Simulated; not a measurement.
# The cost of calculations on CaTa2O6

The system is a crystal of composition CaTa2O6. A run at the HSE06 level (9 atoms, 4×4×4 k mesh) needed 45 s, on one NVIDIA H100 GPU and 2 threads of an AMD EPYC 7R13 (Zen 3). Every run below took under a minute.

Cell: 9 atoms, space group Fm-3m, edges of 5.561 Å, angles of 60°, 13.51 Å³ per atom. Single points with forces, stress and bands on a path, run with an electronic-structure code. Settings: no spin polarisation.
- PBE (plane waves to 420 eV with PAW; 6×6×6 mesh; also fields on a grid): 5.4 s on 2 threads of an AMD EPYC 7R13 (Zen 3); gap 2.20 eV, pressure 4.8 GPa
- r²SCAN (plane waves to 500 eV with PAW; 6×6×6 mesh; also fields on a grid): 7.7 s on 2 threads of an AMD EPYC 7R13 (Zen 3); gap 2.64 eV, pressure 0.0 GPa
- HSE06 (plane waves to 420 eV with PAW; 4×4×4 mesh): 45 s on one NVIDIA H100 GPU and 2 threads of an AMD EPYC 7R13 (Zen 3); gap 3.60 eV, pressure −0.8 GPa
- PBE0 (plane waves to 420 eV with PAW; 4×4×4 mesh): 51 s on one NVIDIA H100 GPU and 2 threads of an AMD EPYC 7R13 (Zen 3); gap 4.35 eV, pressure −0.8 GPa

No ratio to PBE is drawn for r²SCAN, HSE06 or PBE0, since the runs differ in hardware or settings.

Starting cell: 9 atoms, space group Fm-3m, edges of 5.603 Å, angles of 60°, 13.82 Å³ per atom. Relaxations of cell and atoms, computed with an electronic-structure code. Further output: fields on a grid. Settings: a 6×6×6 k mesh; no spin polarisation. Each run used 2 threads of an AMD EPYC 7R13 (Zen 3).
- PBEsol (plane waves to 420 eV with PAW): 13 s; relaxed volume 13.48 Å³/atom, gap 2.11 eV
- r²SCAN (plane waves to 500 eV with PAW): 19 s; relaxed volume 13.51 Å³/atom, gap 2.64 eV

No cost ratio is given, since the runs differ in settings.

The r²SCAN (relaxation) run was launched with `dft run input.yaml --threads 2 --pin off --max-ram 29491MiB --backend cpu --events-out ev --progress --plain --runs-dir out`.

Times are wall-clock times, each measured once on a shared host, where other jobs can slow it. Other jobs may have used the GPU too. The program was a development build of December 2026, and later builds may differ in speed. Gaps are read on the k mesh, which can miss the band edges. The results hold for the settings shown, and need not be converged.
